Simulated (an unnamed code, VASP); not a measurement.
# What HSE06 cost for Si53S

The system is a supercell of composition Si53S with a charge of +1 per cell. A run at the HSE06 level (54 atoms, 1×1×1 shifted k mesh) finished in 76 s in the unnamed code, on one NVIDIA H100 GPU and 4 threads of an AMD EPYC 7R13 (Zen 3), building on an earlier run.

Cell: 54 atoms, edges of 11.603 Å, angles of 60°, 20.46 Å³ per atom. Single points with forces, run with the unnamed code. Settings: spin-polarised; total moment held. Hardware for each run: one NVIDIA H100 GPU and 4 threads of an AMD EPYC 7R13 (Zen 3).
- r²SCAN (plane waves to 500 eV with PAW (an earlier set); 2×2×2 shifted mesh): 16 s; no gap, largest force 0.042 eV/Å, net moment 1.00 μB
- HSE06 (plane waves to 420 eV with PAW (an earlier set); 1×1×1 shifted mesh; started from an earlier run; also populations, field gradients and analysis of states): 76 s; largest force 0.194 eV/Å

No ratio is drawn from the two times, since the runs differ in settings. At one k point in this cell, the results of HSE06 may be off.

Another structure of this composition, at the start: 54 atoms, edges of 11.548 Å, angles of 60°, 20.16 Å³ per atom. Relaxation of the atoms, computed with VASP 6.6.1. Further output: populations. Settings: plane waves to 300 eV with PAW (S, Si); a 1×1×1 k mesh; spin-polarised; total moment held; PBE. Result: net moment 1.00 μB.

Times are wall-clock times, each measured once on a host shared with other jobs, which makes it rough. Other jobs may have used the GPU too. The times of the unnamed code are those of a development build of December 2026. With spin, its times can include a search for a lower state. The results hold for the settings shown, and need not be converged.
